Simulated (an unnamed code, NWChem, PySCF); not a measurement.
# How long does G₀W₀@SVWN5 take for CF2GaNO?

CF2GaNO (SMILES O=C=[N][Ga]([F])[F]) has 6 atoms, and is taken here as neutral and with spin multiplicity 1. A run at the G₀W₀@SVWN5/6-31G* level (102 basis functions) finished in 30 s in PySCF, on 1 thread of an Arm Neoverse N1.

Neighbour distances: Ga–F 1.73 Å, Ga–N 1.80 Å, C–O 1.16 Å, C–N 1.21 Å. Single points with forces, run with NWChem 7.3.0. Settings: def2-SVP (102 functions). Each run used 1 thread of an AMD EPYC 9R45 (Zen 5).

| Method | Energy (hartree) | HOMO–LUMO gap (eV) | Dipole (D) |
| --- | --- | --- | --- |
| HF | −2288.89585 | 14.55 | 0.28 |
| PBE0 | −2291.58188 | 7.62 | 0.25 |

The geometry is the same as above. Single point, run with PySCF 2.14.0. Settings: 6-31G* (102 functions). G₀W₀@SVWN5 took 30 s on 1 thread of an Arm Neoverse N1. Result: HOMO–LUMO gap 11.39 eV.

The GW gap is that between quasiparticle levels.

The geometry is the same as above. Single point, run with the unnamed code. Settings: ANO-RCC-VTZP (193 functions), MP2 (14 frozen orbitals). Result: energy −2310.36828 hartree, correlation energy −1.53760 hartree.

The G₀W₀@SVWN5/6-31G* run was launched with `OMP_NUM_THREADS=1 python job.py`.

Times are wall-clock times, each measured once on a shared host, where other jobs can slow it. The unnamed code was a development build of December 2026. Results belong to these settings; their convergence is not shown here.
